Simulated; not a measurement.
# How long does CCSD(T) take for CH2SSi?

CH2SSi (SMILES [SiH2]C#[S+]) has 5 atoms, and is taken here with a charge of +1 and with spin multiplicity 2. A run at the CCSD(T)/def2-TZVP level (117 basis functions) needed 33 s, on 1 thread of an Arm Neoverse V2. Every run below took under a minute.

Neighbour distances: C–S 1.54 Å, Si–C 1.80 Å, Si–H 1.45 Å. Single points, computed with an electronic-structure code. Settings: unrestricted. Each one ran with 1 thread of an Arm Neoverse V2.

| Method | Basis | Energy (hartree) | Wall time | Notes |
| --- | --- | --- | --- | --- |
| r²SCAN-D4 | def2-SVP (60 functions) | −726.29843 | 3.3 s | no search from other starts |
| HF | STO-3G (25 functions) | −717.08213 | 0.42 s |  |

No ratio is drawn from the two times, since the runs differ in settings. ⟨S²⟩ of the unrestricted determinant reaches 1.33, against 0.75 for a pure spin state.

Another geometry was used too. Neighbour distances: C–S 1.52 Å, Si–C 1.78 Å, Si–H 1.47 Å. Single point, computed with an electronic-structure code. Settings: def2-TZVP (117 functions); unrestricted. CCSD(T) (11 frozen orbitals) took 33 s on 1 thread of an Arm Neoverse V2. Result: energy −725.64108 hartree, correlation energy −0.45006 hartree.

⟨S²⟩ of the unrestricted determinant reaches 1.05, against 0.75 for a pure spin state. The T1 diagnostic reaches 0.051, so coupled cluster is less dependable here than usual.

The CCSD(T)/def2-TZVP run was launched with `dft run input.yaml --threads 1 --pin off --max-ram 2610MiB --events-out events.jsonl --progress --plain --runs-dir runs`.

Times are wall-clock times, each measured once on a shared host, where other jobs can slow it. The program was a development build of December 2026, and later builds may differ in speed. Unless noted, its times include a search for a lower state from other starts. Results belong to these settings; their convergence is not shown here.
